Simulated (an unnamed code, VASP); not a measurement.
# The cost of calculations on Ir6

The system is a slab of composition Ir6. A relaxation of the atoms at the r²SCAN level (6 atoms, 15×15×1 k mesh) needed 6.7 min in the unnamed code, on 2 threads of an Intel Xeon at 2.5 GHz (Skylake/Cascade Lake).

Starting cell: 6 atoms, edges of 2.718, 2.718 and 26.097 Å, angles of 90°, 90° and 120°. Relaxation of the atoms, run with the unnamed code. Further output: fields on a grid. Settings: plane waves to 500 eV with PAW; a 15×15×1 k mesh; no spin polarisation. r²SCAN took 6.7 min on 2 threads of an Intel Xeon at 2.5 GHz (Skylake/Cascade Lake). Result: no gap.

Another structure of this composition, at the start: 6 atoms, edges of 2.737, 2.737 and 24.677 Å, angles of 90°. Relaxation of the atoms, run with VASP 6.6.1. Settings: plane waves to 520 eV with PAW (Ir); a 13×13×1 k mesh; no spin polarisation; PBE. Result: no gap.

A busy host probably lengthened the run of PBE.

The r²SCAN run was launched with `dft run input.yaml --threads 2 --pin off --max-ram 5120MiB --backend cpu --events-out ev --progress --plain --runs-dir out`.

Each time is the wall time of a single run on a shared host, where other jobs can slow it. The times of the unnamed code are those of a development build of December 2026. The results hold for the settings shown, and need not be converged.
